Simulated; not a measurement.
# The cost of calculations on Sn21H32

Sn21H32 has 53 atoms, and is taken here as neutral and with spin multiplicity 3, which need not be its ground state. A run at the PBE0-D4/def2-TZVP level (1242 basis functions) finished in 34 s, on one NVIDIA H100 GPU and 11 threads of an AMD EPYC 7R13 (Zen 3). Every run below took under a minute.

Neighbour distances: Sn–Sn 2.81 to 2.82 Å, Sn–H 1.73 to 1.75 Å. Single points, computed with an electronic-structure code. Settings: def2-TZVP (1242 functions); unrestricted; no search from other starts; density fitting; core potential. Each run used one NVIDIA H100 GPU and 11 threads of an AMD EPYC 7R13 (Zen 3).

| Method | Energy (hartree) | Wall time | Notes |
| --- | --- | --- | --- |
| PBE-D4 | −4519.86384 | 20 s | started from an earlier run |
| PBE0-D4 | −4520.08392 | 34 s |  |

No ratio is drawn from the two times, since the runs differ in settings.

The PBE0-D4 run was launched with `dft run in.yaml --threads 11 --pin off --events-out ev --progress --plain --max-ram 174080MiB --backend cuda --devices 0, --max-vram 75GiB`.

Each time is the wall time of a single run on a shared host, where other jobs can slow it. The times of the program are those of a development build of December 2026. The results hold for the settings shown, and need not be converged.
